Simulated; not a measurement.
Sn2Te3 at 9 levels of theory: results, times and hardware

Sn2Te3 has 5 atoms, and is taken here as neutral and with spin multiplicity 1. A run at the CCSD(T)/def2-SVP level (130 basis functions) finished in 49 s, on 4 threads of an Arm Neoverse V2, building on an earlier run. Every run below took under a minute.

Neighbour distances: Te–Te 2.75 Å, Sn–Te 2.69 to 2.99 Å. Single points, computed with an electronic-structure code. Settings: no search from other starts. Each run used 4 threads of an Arm Neoverse V2.

Method      Basis                      Energy (hartree)  Correlation energy (hartree)  HOMO–LUMO gap (eV)  Dipole (D)  Wall time  Notes
LDA         def2-TZVP (250 functions)  −1231.10374       –                             1.37                –           2.4 s      core potential; started from an earlier run
PBE-D4      def2-TZVP (250 functions)  −1232.90318       –                             1.43                1.58        5.0 s      core potential; started from an earlier run; also forces
r²SCAN-D4   def2-TZVP (250 functions)  −1233.37645       –                             1.65                –           9.0 s      core potential; started from an earlier run
HF          STO-3G (135 functions)     −31568.20981      –                             8.00                –           4.7 s
LC-ωPBE     def2-TZVP (250 functions)  −1233.00684       –                             6.92                –           6.5 s      core potential; started from an earlier run
PBE0-D4     def2-TZVP (250 functions)  −1232.95865       –                             2.89                –           10 s       core potential; started from an earlier run
r²SCAN0-D4  def2-TZVP (250 functions)  −1233.23270       –                             3.03                –           14 s       core potential; started from an earlier run
MP2         def2-TZVP (250 functions)  −1229.90955       −2.00626                      –                   –           11 s       20 frozen orbitals; core potential; started from an earlier run
CCSD(T)     def2-SVP (130 functions)   −1228.45112       −0.59206                      –                   –           49 s       20 frozen orbitals; core potential; started from an earlier run

No ratio to PBE-D4/def2-TZVP is drawn for the higher levels, since the runs differ in settings.

The CCSD(T)/def2-SVP run was launched with:
    dft run in.yaml --threads 4 --pin off --events-out ev --progress --plain --max-ram 4787MiB

Each time is the wall time of a single run on a host shared with other jobs, which makes it rough. The program was a development build of December 2026, and later builds may differ in speed. Results belong to these settings; their convergence is not shown here.
